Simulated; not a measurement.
# CH7FSiSn: results and run times by method

CH7FSiSn has 11 atoms, and is taken here with a charge of −1 and with spin multiplicity 2. A run at the ωB97/STO-3G level (53 basis functions) finished in 3.7 s, on 4 threads of an AMD EPYC 7B13 (Zen 3). Every run below took under a minute.

Neighbour distances include: Sn–Si 2.57 Å, Sn–F 1.94 Å, Sn–C 2.13 Å, Sn–H 1.71 Å. Single points with forces, computed with an electronic-structure code. Each run used 4 threads of an AMD EPYC 7B13 (Zen 3).

| Method | Basis | Energy (hartree) | Wall time | Notes |
| --- | --- | --- | --- | --- |
| PBEsol-D3(BJ) | ANO-RCC-VTZP (260 functions) | −6604.34962 | 25 s | unrestricted |
| ωB97 | STO-3G (53 functions) | −6391.78631 | 3.7 s | restricted open-shell |

No ratio is drawn from the two times, since the runs differ in settings.

The ωB97/STO-3G run was launched with `dft run in.yaml --threads 4 --pin off --events-out ev --progress --plain --max-ram 10444MiB`.

Times are wall-clock times, each measured once on a shared host, where other jobs can slow it. The times of the program are those of a development build of December 2026. Unless noted, its times include a search for a lower state from other starts. The results hold for the settings shown, and need not be converged.
